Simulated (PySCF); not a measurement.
# What BHandHLYP and PBE0 cost for C5H11N

C5H11N (SMILES C=NC(C)CC) has 17 atoms, and is taken here as neutral and with spin multiplicity 1. An NMR calculation at the PBE0/pcSseg-1 level (157 basis functions) finished in 17 s in PySCF, on 1 thread of an Arm Neoverse V1.

Neighbour distances: C–N 1.25 to 1.44 Å, C–C 1.52 to 1.53 Å, C–H 1.08 to 1.11 Å. NMR calculations with field gradients, computed with PySCF 2.14.0 (with in-house routines). Settings: density fitting. Each run used 1 thread of an Arm Neoverse V1.

| Method | Basis | Mean C shielding (ppm) | Mean H shielding (ppm) | HOMO–LUMO gap (eV) | Wall time |
| --- | --- | --- | --- | --- | --- |
| BHandHLYP | 6-31G (76 functions) | 144.6 | 30.51 | 9.77 | 7.5 s |
| PBE0 | pcSseg-1 (157 functions) | 126.3 | 29.27 | 7.09 | 17 s |
| WP04 | 6-31G-J (116 functions) | 123.5 | 30.65 | 5.87 | 12 s |

No ratio to BHandHLYP/6-31G is drawn for PBE0/pcSseg-1 or WP04/6-31G-J, since the runs differ in settings.

Each time is the wall time of a single run on a shared host, where other jobs can slow it. The results hold for the settings shown, and need not be converged.
